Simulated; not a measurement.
# C3H7AlF2O at 2 levels of theory: results, times and hardware

C3H7AlF2O (SMILES [CH2+][C-](C)[OH+][AlH-]([F])[F]) has 14 atoms, and is taken here as neutral and with spin multiplicity 1. A run at the r²SCAN-D4/def2-SVP level (137 basis functions) finished in 1.0 s, on 2 threads of an AMD EPYC 9R45 (Zen 5). Every run below took under ten seconds.

Neighbour distances include: Al–F 1.66 to 1.67 Å, Al–O 1.90 Å, C–O 1.39 Å, C–C 1.32 to 1.49 Å. Single points, run with an electronic-structure code. Each run used 2 threads of an AMD EPYC 9R45 (Zen 5).

| Method | Basis | Energy (hartree) | HOMO–LUMO gap (eV) | Wall time | Notes |
| --- | --- | --- | --- | --- | --- |
| r²SCAN-D4 | def2-SVP (137 functions) | −635.42263 | 6.05 | 1.0 s | no search from other starts |
| HF | STO-3G (46 functions) | −625.29386 | – | 0.14 s |  |

No cost ratio is given, since the runs differ in settings.

The r²SCAN-D4/def2-SVP run was launched with `dft run input.yaml --threads 2 --pin off --max-ram 6090MiB --events-out events.jsonl --progress --plain --runs-dir runs`.

Each time is the wall time of a single run on a shared host, where other jobs can slow it. The times of the program are those of a development build of December 2026. Unless noted, its times include a search for a lower state from other starts. The results hold for the settings shown, and need not be converged.
